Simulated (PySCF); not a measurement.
# Timings for C2H5BGe: CAM-B3LYP and PBE0

C2H5BGe (SMILES [BH2][GeH2][C]#C) has 9 atoms, and is taken here as neutral and with spin multiplicity 1. A run at the PBE0/ccECP-cc-pVTZ level (186 basis functions) needed 60 s in PySCF, on 1 thread of an Intel Xeon Platinum 8259CL (Cascade Lake). Every run below took under five minutes.

Neighbour distances include: Ge–C 1.91 Å, B–Ge 2.06 Å, C–C 1.22 Å, Ge–H 1.54 Å. TDDFT calculation with polarisability, computed with PySCF 2.14.0 (with in-house routines). Settings: def2-SVPD (138 functions); density fitting; continuum solvent, chloroform. CAM-B3LYP (6 singlets) took 20 s on 1 thread of an Arm Neoverse N1. Result: lowest singlet excitation 4.14 eV, HOMO–LUMO gap 7.87 eV.

Another geometry was used too. Neighbour distances include: Ge–C 1.90 Å, B–Ge 2.00 Å, C–C 1.20 Å, Ge–H 1.51 Å. Single point, run with PySCF 2.14.0. Settings: ccECP-cc-pVTZ (186 functions); core potential. PBE0 took 60 s on 1 thread of an Intel Xeon Platinum 8259CL (Cascade Lake). Result: energy −20.86676 hartree, HOMO–LUMO gap 5.20 eV, dipole 0.95 D.

The PBE0/ccECP-cc-pVTZ run was launched with `OMP_NUM_THREADS=1 python run.py`.

Each time is the wall time of a single run on a shared host, where other jobs can slow it. The results hold for the settings shown, and need not be converged.
